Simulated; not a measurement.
# C3H9SSb at 2 levels of theory: results, times and hardware

C3H9SSb (SMILES C[CH2][SbH][S]C) has 14 atoms, and is taken here as neutral and with spin multiplicity 1. A run at the r²SCAN-D4/def2-SVP level (131 basis functions) took 3.3 s, on 2 threads of an Arm Neoverse V1. Every run below took under ten seconds.

Neighbour distances include: Sb–S 2.43 Å, C–Sb 2.20 Å, C–S 1.82 Å, C–C 1.51 Å. Single points, run with an electronic-structure code. Each run used 2 threads of an Arm Neoverse V1.

| Method | Basis | Energy (hartree) | Wall time | Notes |
| --- | --- | --- | --- | --- |
| r²SCAN-D4 | def2-SVP (131 functions) | −757.95801 | 3.3 s | no search from other starts; core potential |
| HF | STO-3G (60 functions) | −6762.03043 | 0.63 s |  |

No ratio is drawn from the two times, since the runs differ in settings.

The r²SCAN-D4/def2-SVP run was launched with `dft run input.yaml --threads 2 --pin off --max-ram 4350MiB --events-out events.jsonl --progress --plain --runs-dir runs`.

Times are wall-clock times, each measured once on a host shared with other jobs, which makes it rough. The program was a development build of December 2026, and later builds may differ in speed. Unless noted, its times include a search for a lower state from other starts. The results hold for the settings shown, and need not be converged.
